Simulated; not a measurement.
# How long does r²SCAN take for CeP5?

The system is a crystal of composition CeP5. A run at the r²SCAN level (12 atoms, 6×4×6 k mesh) finished in 68 s, on 4 threads of an Arm Neoverse V2. Every run below took under five minutes.

Cell: 12 atoms, space group P2_1/m, edges of 4.583, 9.560 and 5.569 Å, angles of 90°, 109.2° and 90°, 19.20 Å³ per atom. Single points with forces, stress and populations, computed with an electronic-structure code. Settings: a 6×4×6 k mesh; no spin polarisation. Each one ran with 4 threads of an Arm Neoverse V2.
- LDA (plane waves to 420 eV with PAW): 15 s; no gap, pressure −5.1 GPa, largest force 0.060 eV/Å
- PBEsol (plane waves to 420 eV with PAW): 14 s; no gap, pressure −3.5 GPa, largest force 0.059 eV/Å
- r²SCAN (plane waves to 500 eV with PAW; also fields on a grid): 68 s; no gap, pressure −0.5 GPa, largest force 0.398 eV/Å

No ratio to LDA is drawn for r²SCAN, since the runs differ in settings.

Starting cell: 12 atoms, space group P2_1/m, edges of 4.596, 9.570 and 5.562 Å, angles of 90°, 108.9° and 90°, 19.29 Å³ per atom. Relaxation at fixed volume, run with an electronic-structure code. Settings: plane waves to 500 eV with PAW; a 6×4×6 k mesh; no spin polarisation. r²SCAN took 3.5 min on 4 threads of an Arm Neoverse V2. Result: no gap.

The r²SCAN (single point) run was launched with `dft run input.yaml --threads 4 --pin off --max-ram 8192MiB --backend cpu --events-out ev --progress --plain --runs-dir out`.

Times are wall-clock times, each measured once on a host shared with other jobs, which makes it rough. The times of the program are those of a development build of December 2026. Results belong to these settings; their convergence is not shown here.
